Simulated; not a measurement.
# What PBEsol and HSE06 cost for GeSi30C32

The system is a supercell of composition GeSi30C32 with a charge of +1 per cell. A run at the HSE06 level (63 atoms, 1×1×1 shifted k mesh) took 2.2 min, on one NVIDIA H100 GPU and 4 threads of an AMD EPYC 7R13 (Zen 3). Every run below took under five minutes.

Cell: 63 atoms, edges of 8.714 Å, angles of 90°, 10.50 Å³ per atom. Single point with forces, populations and analysis of states, run with an electronic-structure code. Settings: plane waves to 420 eV with PAW; a 1×1×1 shifted k mesh; spin-polarised; symmetry off. HSE06 took 2.2 min on one NVIDIA H100 GPU and 4 threads of an AMD EPYC 7R13 (Zen 3). Result: largest force 0.366 eV/Å.

At one k point in this cell, the results of HSE06 may be off.

Starting cell: 63 atoms, edges of 8.714 Å, angles of 90°, 10.50 Å³ per atom. Its atoms' positions may differ from those above. Relaxation of the atoms, computed with an electronic-structure code. Further output: populations. Settings: plane waves to 420 eV with PAW; a 1×1×1 shifted k mesh; spin-polarised; symmetry off. PBEsol took 41 s on one NVIDIA H100 GPU and 4 threads of an AMD EPYC 7R13 (Zen 3). Result: gap 0.65 eV, net moment 1.00 μB.

The HSE06 run was launched with `dft run in.yaml --threads 4 --pin off --max-ram 61750MiB --runs-dir r --events-out ev --progress --plain --backend cuda --devices 0, --max-vram 37GiB`.

Times are wall-clock times, each measured once on a host shared with other jobs, which makes it rough. Other jobs may have used the GPU too. The program was a development build of December 2026, and later builds may differ in speed. With spin, its times can include a search for a lower state. Gaps lie between the cell's highest filled and lowest empty level on the k mesh. The 1×1×1 mesh is coarse, and a denser one would cost more. Some runs may not have reached the lowest state. Results belong to these settings; their convergence is not shown here.
